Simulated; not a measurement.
# What LDA and CCSD(T) cost for C4H4O2

C4H4O2 (SMILES Oc1ccco1) has 10 atoms, and is taken here as neutral and with spin multiplicity 1. A run at the CCSD(T)/def2-TZVPP level (242 basis functions) finished in 61 s, on 4 threads of an Intel Xeon Platinum 8488C (Sapphire Rapids). Every run below took under five minutes.

Neighbour distances: C–O 1.33 to 1.37 Å, C–C 1.35 to 1.43 Å, O–H 0.96 Å, C–H 1.08 Å. Single points, run with an electronic-structure code. Each run used 4 threads of an Intel Xeon Platinum 8488C (Sapphire Rapids).

| Method | Basis | Energy (hartree) | Correlation energy (hartree) | HOMO–LUMO gap (eV) | Dipole (D) | Wall time | Notes |
| --- | --- | --- | --- | --- | --- | --- | --- |
| LDA | def2-TZVPP (242 functions) | −302.89679 | – | 4.66 | – | 0.70 s |  |
| revPBE-D4 | def2-TZVPP (242 functions) | −305.30968 | – | 4.71 | – | 1.0 s |  |
| B97M-V | def2-TZVPP (242 functions) | −305.33102 | – | 5.12 | – | 3.1 s |  |
| r²SCAN-D4 | def2-TZVPP (242 functions) | −305.21059 | – | 5.05 | 1.85 | 2.0 s | also forces |
| HF | aug-pcseg-2 (368 functions) | −303.59572 | – | – | 2.10 | 2.6 s | density fitting; also forces |
| BHLYP-D4 | def2-TZVPP (242 functions) | −305.20539 | – | 8.34 | – | 1.6 s |  |
| HSE06-D4 | def2-TZVPP (242 functions) | −305.01967 | – | 5.96 | – | 1.7 s |  |
| PBE0-D4 | def2-TZVPP (242 functions) | −305.03516 | – | 6.74 | – | 1.4 s |  |
| B2PLYP | def2-TZVPP (242 functions) | −305.13767 | – | – | – | 3.0 s | 6 frozen orbitals |
| MP2 | def2-QZVPP (462 functions) | −304.79774 | −1.17315 | – | – | 13 s | 6 frozen orbitals |
| RPA@PBE | def2-TZVPP (242 functions) | −305.23819 | −1.68739 | – | – | 2.8 s | 6 frozen orbitals |
| CCSD(T) | def2-TZVPP (242 functions) | −304.77151 | −1.16034 | – | – | 61 s | 6 frozen orbitals |

At the same numerical settings on the same kind of machine, B2PLYP/def2-TZVPP took about 3.0 times as long as revPBE-D4/def2-TZVPP, RPA@PBE/def2-TZVPP about 2.8 times and CCSD(T)/def2-TZVPP about 61 times. No ratio to revPBE-D4/def2-TZVPP is drawn for r²SCAN-D4/def2-TZVPP or MP2/def2-QZVPP, since the runs differ in settings.

The CCSD(T)/def2-TZVPP run was launched with `dft run in.yaml --threads 4 --pin off --events-out ev --progress --plain --max-ram 10444MiB`.

Times are wall-clock times, each measured once on a shared host, where other jobs can slow it. The program was a development build of December 2026, and later builds may differ in speed. Unless noted, its times include a search for a lower state from other starts. The results hold for the settings shown, and need not be converged.
